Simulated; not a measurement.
The cost of calculations on C3H15Si3Tm

C3H15Si3Tm has 22 atoms, and is taken here as neutral and with spin multiplicity 3, which need not be its ground state. A run at the MP2/def2-SVP level (252 basis functions) finished in 86 s, on 4 threads of an Arm Neoverse V2, building on an earlier run. Every run below took under ten minutes.

Neighbour distances include: Tm–Si 3.03 to 3.54 Å, Tm–C 2.37 to 2.42 Å, Si–C 1.84 to 1.86 Å, Tm–H 2.40 to 2.48 Å. Single points, computed with an electronic-structure code. Settings: unrestricted; no search from other starts; core potential; started from an earlier run. Each one ran with 4 threads of an Arm Neoverse V2.

Method     Basis                      Energy (hartree)  Correlation energy (hartree)  Dipole (D)  Wall time  Notes
PBE-D4     def2-SVP (252 functions)   −2076.69768       –                             –           51 s
r²SCAN-D4  def2-TZVP (390 functions)  −2076.99840       –                             –           4.7 min
HSE06-D4   def2-TZVP (390 functions)  −2076.96604       –                             1.86        8.8 min    also forces
PBE0-D4    def2-SVP (252 functions)   −2076.50731       –                             –           2.6 min
MP2        def2-SVP (252 functions)   −2073.10444       −1.90867                      –           86 s       22 frozen orbitals

No ratio to PBE-D4/def2-SVP is drawn for the higher levels, because of different settings or a start from an earlier run.

The MP2/def2-SVP run was launched with:
    dft run in.yaml --threads 4 --pin off --events-out ev --progress --plain --max-ram 6963MiB

Each time is the wall time of a single run on a shared host, where other jobs can slow it. The times of the program are those of a development build of December 2026. The results hold for the settings shown, and need not be converged.
